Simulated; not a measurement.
# CH2NaO2 at 9 levels of theory: results, times and hardware

CH2NaO2 has 6 atoms, and is taken here as neutral and with spin multiplicity 2. A run at the MP2/def2-QZVPP level (285 basis functions) took 9.8 s, on 4 threads of an Intel Xeon 6975P-C (Granite Rapids).

Neighbour distances: Na–O 2.44 Å, C–O 1.20 to 1.32 Å, O–H 0.97 Å, C–H 1.10 Å. Single points, run with an electronic-structure code. Settings: unrestricted. Hardware for each run: 4 threads of an Intel Xeon 6975P-C (Granite Rapids).

| Method | Basis | Energy (hartree) | Correlation energy (hartree) | Wall time | Notes |
| --- | --- | --- | --- | --- | --- |
| LDA | def2-TZVPP | −349.86041 | – | 1.5 s |  |
| PBE-D4 | def2-TZVPP | −351.81865 | – | 2.0 s |  |
| r²SCAN-D4 | def2-TZVPP | −352.00631 | – | 2.2 s |  |
| B3LYP-D4 | def2-TZVPP | −352.15356 | – | 2.5 s |  |
| PBE0-D4 | def2-SVP (67 functions) | −351.54507 | – | 0.78 s |  |
| ωB97M-V | def2-TZVPP | −352.05258 | – | 4.6 s |  |
| B2PLYP | def2-TZVPP | −351.93383 | – | 4.2 s | 4 frozen orbitals |
| MP2 | def2-QZVPP (285 functions) | −351.58682 | −0.86407 | 9.8 s | 4 frozen orbitals |
| CCSD(T) | def2-TZVPP | −351.53785 | −0.83064 | 30 s | 4 frozen orbitals |

No ratio to PBE-D4/def2-TZVPP is drawn for the higher levels, because of different settings or searches for a lower state.

The MP2/def2-QZVPP run was launched with `dft run input.yaml --threads 4 --pin off --max-ram 10240MiB --backend cpu --events-out ev --progress --plain --runs-dir out`.

Times are wall-clock times, each measured once on a shared host, where other jobs can slow it. The times of the program are those of a development build of December 2026. Unless noted, its times include a search for a lower state from other starts. Results belong to these settings; their convergence is not shown here.
